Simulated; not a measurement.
Timings for Hf3ZrSe8: PBE, r²SCAN and more

The system is a crystal of composition Hf3ZrSe8. A run at the r²SCAN level (12 atoms, 6×6×6 k mesh) finished in 13 min, on 4 threads of an Intel Xeon at 2.5 GHz (Skylake/Cascade Lake).

Cell: 12 atoms, space group C2/m, edges of 7.962, 7.962 and 6.545 Å, angles of 90°, 90° and 56.7°, 28.89 Å³ per atom. Single points, run with an electronic-structure code. Settings: a 6×6×6 k mesh; no spin polarisation. Each run used 4 threads of an Intel Xeon at 2.5 GHz (Skylake/Cascade Lake).

Method  Basis        Gap (eV)  Pressure (GPa)  Largest force (eV/Å)  Wall time  Notes
PBE     PAW, 420 eV  0.50      –               –                     99 s       started from an earlier run; also analysis of states
PBEsol  PAW, 420 eV  0.43      −2.7            0.291                 6.5 min    also forces, stress, bands on a path, DOS, populations and fields on a grid
r²SCAN  PAW, 500 eV  0.82      −1.0            0.218                 13 min     also forces, stress, bands on a path, DOS, populations and fields on a grid

No ratio to PBE is drawn for r²SCAN, since the runs differ in settings.

The r²SCAN run was launched with:
    dft run input.yaml --threads 4 --pin off --max-ram 8192MiB --backend cpu --events-out ev --progress --plain --runs-dir out

Times are wall-clock times, each measured once on a shared host, where other jobs can slow it. The times of the program are those of a development build of December 2026. Gaps are read on the k mesh, which can miss the band edges. The results hold for the settings shown, and need not be converged.
